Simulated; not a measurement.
# C15H12 at 3 levels of theory: results, times and hardware

C15H12 has 27 atoms, and is taken here with a charge of −1 and with spin multiplicity 2. A run at the PBE0-D4/def2-TZVP level (537 basis functions) needed 3.5 min, on 4 threads of an Intel Xeon. Every run below took under five minutes.

Neighbour distances: C–C 1.28 to 1.50 Å, C–H 1.10 Å. Single points, run with an electronic-structure code. Settings: def2-TZVP (537 functions); unrestricted; no search from other starts. Each run used 4 threads of an Intel Xeon.
- PBE-D4 (started from an earlier run): 76 s; energy −578.09392 hartree
- HF (started from an earlier run): 72 s; energy −574.95994 hartree
- PBE0-D4: 3.5 min; energy −578.10844 hartree

No ratio to PBE-D4 is drawn for PBE0-D4, since the runs differ in settings. The highest filled level lies above zero in at least one run, where the extra charge is then held only by the finite basis. ⟨S²⟩ of the unrestricted determinant reaches 2.79, against 0.75 for a pure spin state.

The PBE0-D4 run was launched with `dft run in.yaml --threads 4 --pin off --events-out ev --progress --plain --max-ram 9574MiB`.

Each time is the wall time of a single run on a host shared with other jobs, which makes it rough. The times of the program are those of a development build of December 2026. The results hold for the settings shown, and need not be converged.
